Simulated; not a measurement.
# Si4H7: results and run times by method

Si4H7 (SMILES [SiH2]=[SiH][SiH2][SiH2+]) has 11 atoms, and is taken here with a charge of +1 and with spin multiplicity 1. A run at the r²SCAN-D4/def2-SVP level (107 basis functions) needed 1.7 s, on 2 threads of an Intel Xeon Platinum 8375C (Ice Lake). Every run below took under ten seconds.

Neighbour distances: Si–Si 2.27 to 2.35 Å, Si–H 1.47 to 1.50 Å. Single points, computed with an electronic-structure code. Each run used 2 threads of an Intel Xeon Platinum 8375C (Ice Lake).

| Method | Basis | Energy (hartree) | HOMO–LUMO gap (eV) | Wall time | Notes |
| --- | --- | --- | --- | --- | --- |
| r²SCAN-D4 | def2-SVP (107 functions) | −1161.30827 | 0.77 | 1.7 s | no search from other starts |
| HF | STO-3G (43 functions) | −1146.18905 | – | 0.28 s |  |

No ratio is drawn from the two times, since the runs differ in settings.

The r²SCAN-D4/def2-SVP run was launched with `dft run input.yaml --threads 2 --pin off --max-ram 4350MiB --events-out events.jsonl --progress --plain --runs-dir runs`.

Each time is the wall time of a single run on a host shared with other jobs, which makes it rough. The program was a development build of December 2026, and later builds may differ in speed. Unless noted, its times include a search for a lower state from other starts. The results hold for the settings shown, and need not be converged.
